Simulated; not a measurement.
# How long does r²SCAN take for CaAl2H8?

The system is a periodic cell of composition CaAl2H8. A run at the r²SCAN level (33 atoms, 3×3×8 k mesh) took 90 s, on 1 thread of an Arm Neoverse V2. Every run below took under five minutes.

Cell: 33 atoms, space group P-62m, edges of 10.375, 10.375 and 3.600 Å, angles of 90°, 90° and 120°, 10.17 Å³ per atom. Single points with forces, stress, populations and field gradients, run with an electronic-structure code. Settings: a 3×3×8 k mesh; no spin polarisation. Each run used 1 thread of an Arm Neoverse V2.
- PBE (plane waves to 420 eV with PAW): 39 s; gap 2.84 eV, pressure 0.1 GPa, largest force 0.161 eV/Å
- r²SCAN (plane waves to 500 eV with PAW; also fields on a grid): 90 s; gap 3.37 eV, pressure −1.1 GPa, largest force 0.207 eV/Å

No cost ratio is given, since the runs differ in settings.

The r²SCAN run was launched with `dft run input.yaml --threads 1 --pin off --max-ram 2560MiB --backend cpu --events-out ev --progress --plain --runs-dir out`.

Each time is the wall time of a single run on a shared host, where other jobs can slow it. The times of the program are those of a development build of December 2026. Gaps are read on the k mesh, which can miss the band edges. The results hold for the settings shown, and need not be converged.
